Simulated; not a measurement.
What PBE and PBE0 cost for C10H17BO2

C10H17BO2 has 30 atoms, and is taken here with a charge of +1 and with spin multiplicity 2. A run at the PBE0-D4/def2-SVP level (267 basis functions) took 70 s, on 4 threads of an Intel Xeon at 2.5 GHz. Every run below took under five minutes.

Neighbour distances include: B–O 1.38 Å, C–C 1.54 to 1.56 Å, B–C 1.59 Å, O–H 0.97 Å. Single points, run with an electronic-structure code. Settings: def2-SVP (267 functions); unrestricted; no search from other starts. Each one ran with 4 threads of an Intel Xeon at 2.5 GHz.

Method   Energy (hartree)  Wall time  Notes
PBE-D4   −565.32541        28 s       started from an earlier run
B97M-V   −565.98175        2.8 min    started from an earlier run
PBE0-D4  −565.38684        70 s

No ratio to PBE-D4 is drawn for B97M-V or PBE0-D4, because of different settings or a start from an earlier run.

The PBE0-D4 run was launched with:
    dft run in.yaml --threads 4 --pin off --events-out ev --progress --plain --max-ram 6963MiB

Times are wall-clock times, each measured once on a host shared with other jobs, which makes it rough. The program was a development build of December 2026, and later builds may differ in speed. Results belong to these settings; their convergence is not shown here.
